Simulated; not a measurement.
What HF and r²SCAN cost for Si4H4O

Si4H4O has 9 atoms, and is taken here as neutral and with spin multiplicity 1. A run at the r²SCAN-D4/def2-SVP level (106 basis functions) finished in 1.2 s, on 2 threads of an Intel Xeon 6975P-C (Granite Rapids). Every run below took under ten seconds.

Neighbour distances: Si–Si 2.27 Å, Si–O 1.60 to 1.67 Å, Si–H 1.49 to 1.53 Å. No bond of normal length joins Si3H2O and SiH2, which come within 2.40 Å. Single points, run with an electronic-structure code. Hardware for each run: 2 threads of an Intel Xeon 6975P-C (Granite Rapids).

Method     Basis                     Energy (hartree)  HOMO–LUMO gap (eV)  Wall time  Notes
r²SCAN-D4  def2-SVP (106 functions)  −1234.84505       0.72                1.2 s      no search from other starts
HF         STO-3G (45 functions)     −1218.34509       –                   0.28 s

No cost ratio is given, since the runs differ in settings.

The r²SCAN-D4/def2-SVP run was launched with:
    dft run input.yaml --threads 2 --pin off --max-ram 4350MiB --events-out events.jsonl --progress --plain --runs-dir runs

Times are wall-clock times, each measured once on a host shared with other jobs, which makes it rough. The times of the program are those of a development build of December 2026. Unless noted, its times include a search for a lower state from other starts. The results hold for the settings shown, and need not be converged.
